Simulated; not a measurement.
# SnGeH2F2 at 2 levels of theory: results, times and hardware

SnGeH2F2 (SMILES [F][Sn]([F])=[GeH2]) has 6 atoms, and is taken here as neutral and with spin multiplicity 1. A run at the r²SCAN-D4/def2-SVP level (96 basis functions) took 1.4 s, on 1 thread of an AMD EPYC 9R45 (Zen 5). Every run below took under ten seconds.

Neighbour distances: Sn–Ge 2.86 Å, Sn–F 2.08 Å, Ge–H 1.62 to 1.63 Å. Single points, computed with an electronic-structure code. Each one ran with 1 thread of an AMD EPYC 9R45 (Zen 5).
- r²SCAN-D4 (def2-SVP, 96 functions; no search from other starts; core potential): 1.4 s; energy −2491.76717 hartree, HOMO–LUMO gap 1.78 eV
- HF (STO-3G, 57 functions): 0.56 s; energy −8212.15051 hartree

No cost ratio is given, since the runs differ in settings.

The r²SCAN-D4/def2-SVP run was launched with `dft run input.yaml --threads 1 --pin off --max-ram 2610MiB --events-out events.jsonl --progress --plain --runs-dir runs`.

Each time is the wall time of a single run on a host shared with other jobs, which makes it rough. The program was a development build of December 2026, and later builds may differ in speed. Unless noted, its times include a search for a lower state from other starts. The results hold for the settings shown, and need not be converged.
